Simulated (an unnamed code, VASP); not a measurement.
# Timings for ZnGeAs2: PBE, HSE06 and more

The system is a crystal of composition ZnGeAs2. A run at the HSE06 level (8 atoms, 4×2×4 k mesh) took 99 s in the unnamed code, on one NVIDIA H100 GPU and 2 threads of an AMD EPYC 7R13 (Zen 3).

Cell: 8 atoms, space group Pmn2_1, edges of 4.027, 8.006 and 5.649 Å, angles of 90°, 22.77 Å³ per atom. Single points with forces, stress and bands on a path, run with the unnamed code. Settings: no spin polarisation.

| Method | Basis | k mesh | Gap (eV) | Pressure (GPa) | Largest force (eV/Å) | Wall time | Hardware |
| --- | --- | --- | --- | --- | --- | --- | --- |
| PBE | PAW, 420 eV | 6×4×4 | none | 2.6 | 0.154 | 40 s | 2 threads, AMD EPYC 7R13 (Zen 3) |
| r²SCAN | PAW, 500 eV | 6×4×4 | none | 0.0 | 0.001 | 34 s | 2 threads, AMD EPYC 7R13 (Zen 3) |
| HSE06 | PAW, 420 eV | 4×2×4 | 0.02 | 0.8 | 0.202 | 99 s | 1 × NVIDIA H100 + 2 threads, AMD EPYC 7R13 (Zen 3) |

No ratio to PBE is drawn for r²SCAN or HSE06, since the runs differ in hardware or settings.

Starting cell: 8 atoms, space group Pmn2_1, edges of 4.021, 7.976 and 5.627 Å, angles of 90°, 22.56 Å³ per atom. Relaxation of cell and atoms, run with VASP 6.6.1. Settings: plane waves to 550 eV with PAW (As, Ge_d, Zn); a 6×4×4 k mesh; no spin polarisation; r²SCAN+rVV10 with 1 MPI rank on an AMD EPYC (Zen 5). Result: relaxed volume 22.56 Å³/atom, no gap.

r²SCAN+rVV10 includes a first relaxation with PBE.

Each step of the r²SCAN+rVV10 run was launched with `mpirun -np 1 vasp_std > vasp.out`.

Each time is the wall time of a single run on a host shared with other jobs, which makes it rough. Other jobs may have used the GPU too. The times of the unnamed code are those of a development build of December 2026. Gaps are read on the k mesh, which can miss the band edges. The results hold for the settings shown, and need not be converged.
